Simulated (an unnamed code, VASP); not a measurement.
MoS at 4 levels of theory: results, times and hardware

The system is a crystal of composition MoS. A run at the HSE06 level (2 atoms, 6×6×6 k mesh) took 84 min in VASP, with 1 MPI rank on an AMD EPYC (Zen 5).

Cell: 2 atoms, space group Fm-3m, edges of 3.462 Å, angles of 60°, 14.67 Å³ per atom. Single points, run with VASP 6.6.1.

Method  Basis                   k mesh    Gap (eV)  Pressure (GPa)  Net moment (μB)  Wall time  Hardware                                               Notes
PBEsol  PAW (Mo_sv, S), 520 eV  14×14×14  none      0.3             –                87 s       1 MPI rank, Intel Xeon Platinum 8259CL (Cascade Lake)  no spin polarisation
r²SCAN  PAW (Mo_sv, S), 520 eV  14×14×14  none      6.3             –                4.3 min    1 MPI rank, Intel Xeon Platinum 8259CL (Cascade Lake)  no spin polarisation
HSE06   PAW (Mo_sv, S), 400 eV  6×6×6     none      2.5             0.79             84 min     1 MPI rank, AMD EPYC (Zen 5)                           spin-polarised; also populations and fields on a grid

At the same numerical settings on the same kind of machine, r²SCAN took about 3.0 times as long as PBEsol. No ratio to PBEsol is drawn for HSE06, since the runs differ in hardware and settings. The times of r²SCAN and HSE06 include a first step with PBE, which took 61 s and 7.9 s.

Starting cell: 2 atoms, space group Fm-3m, edges of 3.415 Å, angles of 60°, 14.08 Å³ per atom. Relaxations of cell and atoms, computed with the unnamed code. Settings: an 8×8×8 k mesh.

Method    Basis        Relaxed volume (Å³/atom)  Gap (eV)  Net moment (μB)  Hardware                                                Notes
PBEsol    PAW, 420 eV  14.67                     none      –                1 thread, Intel Xeon at 2.7 GHz                         no spin polarisation
r²SCAN+U  PAW, 500 eV  20.46                     none      4.00             1 thread, Intel Xeon at 2.5 GHz (Skylake/Cascade Lake)  U = 4.38 eV on Mo; spin-polarised; also populations

Each step of the HSE06 run was launched with:
    mpirun -np 1 vasp_std > vasp.out

Times are wall-clock times, each measured once on a host shared with other jobs, which makes it rough. Some runs may not have reached the lowest state. Results belong to these settings; their convergence is not shown here.
